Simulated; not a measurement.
# C3H2 at 10 levels of theory: results, times and hardware

C3H2 has 5 atoms, and is taken here as neutral and with spin multiplicity 5, which need not be its ground state. A run at the CCSD(T)/def2-TZVPP level (121 basis functions) took 2.0 s, on 4 threads of an AMD EPYC 9B45 (Zen 5), building on an earlier run. Every run below took under ten seconds.

Neighbour distances: C–C 1.47 to 1.51 Å, C–H 1.10 Å. Single points, computed with an electronic-structure code. Settings: unrestricted; no search from other starts; started from an earlier run. Each one ran with 4 threads of an AMD EPYC 9B45 (Zen 5).

| Method | Basis | Energy (hartree) | Correlation energy (hartree) | Wall time | Notes |
| --- | --- | --- | --- | --- | --- |
| LDA | def2-TZVP (105 functions) | −114.07891 | – | 0.25 s |  |
| PBE-D4 | def2-TZVP (105 functions) | −115.02891 | – | 0.35 s |  |
| r²SCAN-D4 | def2-TZVP (105 functions) | −115.12209 | – | 0.55 s |  |
| HF | def2-TZVP (105 functions) | −114.49757 | – | 0.20 s |  |
| BHLYP-D4 | def2-TZVP (105 functions) | −115.11153 | – | 0.35 s |  |
| CAM-B3LYP-D4 | def2-TZVP (105 functions) | −115.10801 | – | 0.40 s |  |
| ωB97M-V | def2-TZVP (105 functions) | −115.12006 | – | 0.80 s |  |
| MP2 | def2-TZVP (105 functions) | −114.85736 | −0.35979 | 0.20 s | 3 frozen orbitals |
| RPA@PBE | def2-TZVP (105 functions) | −115.11587 | −0.65272 | 0.40 s | 3 frozen orbitals |
| CCSD(T) | def2-TZVPP (121 functions) | −114.91567 | −0.41740 | 2.0 s | 3 frozen orbitals |

No ratio to PBE-D4/def2-TZVP is drawn for the higher levels, because of different settings or a start from an earlier run.

The CCSD(T)/def2-TZVPP run was launched with `dft run in.yaml --threads 4 --pin off --events-out ev --progress --plain --max-ram 3916MiB`.

Times are wall-clock times, each measured once on a host shared with other jobs, which makes it rough. The program was a development build of December 2026, and later builds may differ in speed. Results belong to these settings; their convergence is not shown here.
